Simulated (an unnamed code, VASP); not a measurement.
# How long does HSE06 take for Cd15ZnGe16As32?

The system is a periodic cell of composition Cd15ZnGe16As32. A run at the HSE06 level (64 atoms, 1×1×1 k mesh) needed 64 s in the unnamed code, on one NVIDIA GB300 GPU and 8 threads of an Arm Neoverse V2.

Cell: 64 atoms, edges of 11.845, 11.847 and 11.306 Å, angles of 90°, 24.79 Å³ per atom. Single point with forces, populations and analysis of states, computed with the unnamed code. Settings: plane waves to 420 eV with PAW; a 1×1×1 k mesh; no spin polarisation. HSE06 took 64 s on one NVIDIA GB300 GPU and 8 threads of an Arm Neoverse V2. Result: gap 0.60 eV, largest force 0.431 eV/Å.

The cell is the same as above. Single point with forces and stress, run with VASP 6.6.1. Settings: plane waves to 550 eV with PAW (As, Cd, Ge_d, Zn); a 1×1×1 shifted k mesh; no spin polarisation; symmetry off; PBEsol with 1 MPI rank on an Intel Xeon. Result: gap 0.85 eV, pressure 0.2 GPa, largest force 0.019 eV/Å.

The HSE06 run was launched with `dft run in.yaml --threads 8 --pin off --max-ram 118750MiB --runs-dir r --events-out ev --progress --plain --backend cuda --devices 0,`.

Each time is the wall time of a single run on a host shared with other jobs, which makes it rough. Other jobs may have used the GPU too. The unnamed code was a development build of December 2026, and later builds may differ in speed. Gaps are read on the k mesh, which can miss the band edges. The results hold for the settings shown, and need not be converged.
